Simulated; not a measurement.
# Cu36HO at 3 levels of theory: results, times and hardware

The system is a slab of composition Cu36HO. A run at the r²SCAN level (38 atoms, 4×4×1 k mesh) finished in 2.4 min, on 8 threads of an Intel Xeon Platinum 8259CL (Cascade Lake). Every run below took under five minutes.

Cell: 38 atoms, edges of 7.669, 7.669 and 23.261 Å, angles of 90°, 90° and 60°. Single points with forces, computed with an electronic-structure code. Settings: a 4×4×1 k mesh; no spin polarisation. Hardware for each run: 8 threads of an Intel Xeon Platinum 8259CL (Cascade Lake).
- PBE-D3(BJ) (plane waves to 420 eV with PAW): 74 s; no gap, largest force 0.208 eV/Å
- RPBE (plane waves to 420 eV with PAW): 72 s; no gap, largest force 0.359 eV/Å
- r²SCAN (plane waves to 500 eV with PAW): 2.4 min; no gap, largest force 0.468 eV/Å

No ratio to PBE-D3(BJ) is drawn for r²SCAN, since the runs differ in settings.

The r²SCAN run was launched with `dft run input.yaml --threads 8 --pin off --max-ram 22528MiB --backend cpu --events-out ev --progress --plain --runs-dir out`.

Each time is the wall time of a single run on a shared host, where other jobs can slow it. The times of the program are those of a development build of December 2026. Results belong to these settings; their convergence is not shown here.
